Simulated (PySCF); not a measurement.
# How long does ωB97X-D take for C7H14O?

C7H14O (SMILES COC1CCCCC1) has 22 atoms, and is taken here as neutral and with spin multiplicity 1. An NMR calculation at the ωB97X-D/pcSseg-1 level (206 basis functions) finished in 45 s in PySCF, on 1 thread of an Arm Neoverse V1. Every run below took under a minute.

Neighbour distances: C–O 1.39 to 1.41 Å, C–C 1.52 to 1.53 Å, C–H 1.10 to 1.11 Å. NMR calculations, computed with PySCF 2.14.0 (with in-house routines). Settings: pcSseg-1 (206 functions); density fitting. Each run used 1 thread of an Arm Neoverse V1.
- KT2: 53 s; mean C shielding 140.8 ppm, mean H shielding 29.21 ppm, HOMO–LUMO gap 6.27 eV
- ωB97X-D (continuum solvent, chloroform; also field gradients): 45 s; mean C shielding 144.5 ppm, mean H shielding 29.52 ppm, HOMO–LUMO gap 12.45 eV

No cost ratio is given, since the runs differ in settings.

Times are wall-clock times, each measured once on a host shared with other jobs, which makes it rough. The results hold for the settings shown, and need not be converged.
